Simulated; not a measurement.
# C2FOS: results and run times by method

C2FOS (SMILES [O-]C#CSF) has 5 atoms, and is taken here with a charge of −1 and with spin multiplicity 1. A run at the CCSD(T)/def2-SVPD level (113 basis functions) took 20 s, on 2 threads of an Intel Xeon at 2.7 GHz. Every run below took under a minute.

Neighbour distances: S–F 1.93 Å, C–S 1.64 Å, C–O 1.22 Å, C–C 1.28 Å. Single points, computed with an electronic-structure code. Hardware for each run: 2 threads of an Intel Xeon at 2.7 GHz.

| Method | Basis | Energy (hartree) | Correlation energy (hartree) | Wall time | Notes |
| --- | --- | --- | --- | --- | --- |
| MP2 | def2-TZVPPD (205 functions) | −648.60150 | −0.99176 | 8.4 s | 9 frozen orbitals |
| CCSD(T) | def2-SVPD (113 functions) | −648.04423 | −0.86047 | 20 s | 9 frozen orbitals |

No cost ratio is given, since the runs differ in settings.

Another geometry was used too. Neighbour distances: S–F 1.88 Å, C–S 1.64 Å, C–O 1.21 Å, C–C 1.25 Å. Single point, run with an electronic-structure code. Settings: def2-SVPD (113 functions); no search from other starts. r²SCAN-D4 took 1.4 s on 2 threads of an Intel Xeon at 2.7 GHz. Result: energy −649.01223 hartree.

The CCSD(T)/def2-SVPD run was launched with `dft run input.yaml --threads 2 --pin off --max-ram 4350MiB --events-out events.jsonl --progress --plain --runs-dir runs`.

Times are wall-clock times, each measured once on a shared host, where other jobs can slow it. The program was a development build of December 2026, and later builds may differ in speed. Unless noted, its times include a search for a lower state from other starts. Results belong to these settings; their convergence is not shown here.
